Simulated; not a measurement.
# What PBE and r²SCAN cost for Co3Ni2Al5

The system is a crystal of composition Co3Ni2Al5. A run at the r²SCAN level (10 atoms, 14×14×4 k mesh) finished in 6.7 min, on 4 threads of an Intel Xeon Platinum 8375C (Ice Lake). Every run below took under ten minutes.

Cell: 10 atoms, space group P4/mmm, edges of 2.846, 2.846 and 14.583 Å, angles of 90°, 11.81 Å³ per atom. Single points with forces and stress, computed with an electronic-structure code. Hardware for each run: 4 threads of an Intel Xeon Platinum 8375C (Ice Lake).
- PBE (plane waves to 420 eV with PAW; 8×8×2 mesh; no spin polarisation): 2.9 s; no gap, pressure 0.2 GPa, largest force 0.011 eV/Å
- r²SCAN (plane waves to 500 eV with PAW; 14×14×4 mesh; spin-polarised; also bands on a path, DOS, Bader charges, populations and fields on a grid): 6.7 min; no gap, pressure −4.5 GPa, largest force 0.154 eV/Å, net moment 0.65 μB

No cost ratio is given, since the runs differ in settings.

The r²SCAN run was launched with `dft run input.yaml --threads 4 --pin off --max-ram 8192MiB --backend cpu --events-out ev --progress --plain --runs-dir out`.

Times are wall-clock times, each measured once on a host shared with other jobs, which makes it rough. The program was a development build of December 2026, and later builds may differ in speed. With spin, its times can include a search for a lower state. Some runs may not have reached the lowest state. The results hold for the settings shown, and need not be converged.
